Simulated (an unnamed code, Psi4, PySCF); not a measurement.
The cost of calculations on SiH3Cl

SiH3Cl (SMILES [SiH3]Cl) has 5 atoms, and is taken here as neutral and with spin multiplicity 1. A run at the CCSD(T)/def2-TZVPP level (126 basis functions) finished in 1.1 s in the unnamed code, on 4 threads of an Arm Neoverse V2.

Neighbour distances: Si–Cl 2.05 Å, Si–H 1.48 Å. The geometry need not be a minimum. Single points, run with the unnamed code.

Method     Basis                       Energy (hartree)  Correlation energy (hartree)  HOMO–LUMO gap (eV)  Wall time  Hardware                                       Notes
LDA        def2-TZVPP (126 functions)  −748.87120        –                             –                   0.30 s     4 threads, Arm Neoverse V2
PBE-D4     def2-TZVPP (126 functions)  −751.21129        –                             –                   0.50 s     4 threads, Arm Neoverse V2
B97M-V     def2-TZVPP (126 functions)  −751.36281        –                             –                   1.8 s      4 threads, Arm Neoverse V2
r²SCAN-D4  def2-TZVPP (126 functions)  −751.49774        –                             –                   1.1 s      4 threads, Arm Neoverse V2
HF         pcseg-2 (110 functions)     −750.24679        –                             15.12               1.9 s      1 thread, Intel Xeon 6975P-C (Granite Rapids)
B3LYP-D4   def2-TZVPP (126 functions)  −751.60267        –                             –                   0.60 s     4 threads, Arm Neoverse V2
PBE0-D4    def2-TZVPP (126 functions)  −751.28149        –                             8.94                0.55 s     4 threads, Arm Neoverse V2
ωB97M-V    def2-TZVPP (126 functions)  −751.50251        –                             –                   1.8 s      4 threads, Arm Neoverse V2
PBE-QIDH   def2-TZVPP (126 functions)  −751.11309        –                             –                   0.85 s     4 threads, Arm Neoverse V2                     10 frozen orbitals
MP2        def2-QZVPP (230 functions)  −750.62061        −0.35016                      –                   1.9 s      4 threads, Arm Neoverse V2                     10 frozen orbitals
RPA@PBE    def2-TZVPP (126 functions)  −750.80241        −0.58299                      –                   0.75 s     4 threads, Arm Neoverse V2                     10 frozen orbitals
CCSD(T)    def2-TZVPP (126 functions)  −750.61951        −0.37128                      –                   1.1 s      4 threads, Arm Neoverse V2                     10 frozen orbitals
CCSDT      6-31G* (44 functions)       −750.42626        −0.24311                      –                   2.2 s      1 thread, Intel Xeon 6975P-C (Granite Rapids)  10 frozen orbitals; low accuracy setting
CCSDT(Q)   STO-3G (21 functions)       −742.03887        −0.06669                      –                   0.28 s     1 thread, Arm Neoverse V1                      10 frozen orbitals
CCSDTQ     STO-3G (21 functions)       −742.03888        −0.06670                      –                   2.6 s      1 thread, Arm Neoverse V1                      10 frozen orbitals
full CI    ANO-RCC-MB (21 functions)   −752.16109        –                             –                   2.9 s      1 thread, Intel Xeon 6975P-C (Granite Rapids)  10 frozen orbitals; low accuracy setting; also forces

On like hardware and at like settings, ωB97M-V/def2-TZVPP took about as long as B97M-V/def2-TZVPP, and CCSD(T)/def2-TZVPP about 0.66 times as long. A ratio under one can come from fewer iterations or a quieter host. No ratio to B97M-V/def2-TZVPP is drawn for the other higher levels, because of different hardware or settings or a very short run.

The geometry is the same as above. Single points, run with PySCF 2.14.0.

Method     Basis                   Energy (hartree)  Correlation energy (hartree)  HOMO–LUMO gap (eV)  Dipole (D)  Notes
PBE        STO-3G (21 functions)   −742.78471        –                             8.46                2.44
r²SCAN     STO-3G (21 functions)   −743.13056        –                             9.30                2.51
HF         STO-3G (21 functions)   −741.97218        –                             19.73               2.84
B3LYP      STO-3G (21 functions)   −743.16284        –                             10.67               2.51
B2PLYP     STO-3G (21 functions)   −742.84508        –                             –                   –           10 frozen orbitals
MP2        STO-3G (21 functions)   −742.01740        −0.04522                      –                   –           10 frozen orbitals
CISD       STO-3G (21 functions)   −742.03609        −0.06391                      –                   –           10 frozen orbitals
G₀W₀@BP86  pcseg-0 (32 functions)  –                 –                             13.83               –
CCSD(T)    STO-3G (21 functions)   −742.03865        −0.06647                      –                   –           10 frozen orbitals
CCSDTQ     STO-3G (21 functions)   −742.03888        −0.06670                      –                   –           10 frozen orbitals

The GW gap is that between quasiparticle levels. CCSDTQ/STO-3G lies 0.23 millihartree below CCSD(T)/STO-3G.

Neighbour distances at the start: Si–Cl 2.05 Å, Si–H 1.48 Å. Geometry optimisations, computed with the unnamed code.

Method     Basis                       Energy (hartree)  Correlation energy (hartree)  Dipole (D)  Wall time  Hardware                                              Notes
PBE-D4     def2-TZVPP (126 functions)  −751.21145        –                             1.21        7.2 s      2 threads, Intel Xeon Platinum 8259CL (Cascade Lake)
r²SCAN-D4  def2-TZVPP (126 functions)  −751.49774        –                             1.22        9.3 s      2 threads, Intel Xeon Platinum 8259CL (Cascade Lake)
B3LYP-D4   def2-TZVPP (126 functions)  −751.60276        –                             1.32        6.6 s      2 threads, Intel Xeon Platinum 8259CL (Cascade Lake)
B2PLYP     def2-TZVPP (126 functions)  −751.30359        –                             –           23 s       2 threads, Intel Xeon Platinum 8259CL (Cascade Lake)  10 frozen orbitals
MP2        def2-TZVPP (126 functions)  −750.56891        −0.32050                      –           17 s       2 threads, Intel Xeon Platinum 8259CL (Cascade Lake)  10 frozen orbitals
CCSD(T)    cc-pV(T+d)Z                 −750.63264        −0.37034                      –           60 s       4 threads, Intel Xeon at 2.7 GHz                      10 frozen orbitals

No ratio to PBE-D4/def2-TZVPP is drawn for the higher levels, because of different hardware or settings or possibly different numbers of steps.

Neighbour distances: Si–Cl 2.05 Å, Si–H 1.48 Å. Single points, run with Psi4 1.11. Settings: aug-cc-pVDZ (81 functions).

Method   Energy (hartree)  Correlation energy (hartree)  HOMO–LUMO gap (eV)  Dipole (D)  Notes
BLYP     −751.51393        –                             6.42                1.30
M06-L    −751.53459        –                             7.43                1.46
HF       −750.22554        –                             13.33               1.55        also forces
PBE0     −751.25622        –                             8.60                1.39
B2PLYP   −751.25965        –                             –                   –           10 frozen orbitals; density fitting for correlation
MP2      −750.48204        −0.25650                      –                   –           10 frozen orbitals
MP3      −750.51372        −0.28818                      –                   –           10 frozen orbitals
CCSD(T)  −750.52467        −0.29913                      –                   –           10 frozen orbitals

MP2 gives 86 % of the correlation energy of CCSD(T).

The CCSD(T)/def2-TZVPP run was launched with:
    dft run in.yaml --threads 4 --pin off --events-out ev --progress --plain --max-ram 9574MiB

Each time is the wall time of a single run on a shared host, where other jobs can slow it. The unnamed code was a development build of December 2026, and later builds may differ in speed. Unless noted, its times include a search for a lower state from other starts. The results hold for the settings shown, and need not be converged.
